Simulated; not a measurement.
# How long does CCSD(T) take for BH2TeF?

BH2TeF has 5 atoms, and is taken here as neutral and with spin multiplicity 1. A run at the CCSD(T)/def2-TZVPP level (140 basis functions) needed 29 s, on 2 threads of an Intel Xeon Platinum 8259CL (Cascade Lake). Every run below took under a minute.

Neighbour distances: B–Te 2.15 Å, B–F 1.32 Å, Te–H 1.66 Å, B–H 1.19 Å. Single points, run with an electronic-structure code. Settings: def2-TZVPP (140 functions); core potential. Each one ran with 2 threads of an Intel Xeon Platinum 8259CL (Cascade Lake).
- PBE-D4: 1.6 s; energy −393.88478 hartree
- r²SCAN-D4: 3.1 s; energy −394.07503 hartree
- B3LYP-D4: 2.8 s; energy −394.13060 hartree
- PBE0-D4: 2.6 s; energy −393.90850 hartree, HOMO–LUMO gap 5.98 eV
- ωB97M-V: 6.5 s; energy −393.95798 hartree
- CCSD(T) (6 frozen orbitals): 29 s; energy −393.23070 hartree, correlation energy −0.82853 hartree

On like hardware and at like settings, r²SCAN-D4 took about 2.0 times as long as PBE-D4, ωB97M-V about 4.2 times and CCSD(T) about 18 times.

The CCSD(T) run was launched with `dft run in.yaml --threads 2 --pin off --events-out ev --progress --plain --max-ram 4352MiB`.

Times are wall-clock times, each measured once on a shared host, where other jobs can slow it. The times of the program are those of a development build of December 2026. Unless noted, its times include a search for a lower state from other starts. The results hold for the settings shown, and need not be converged.
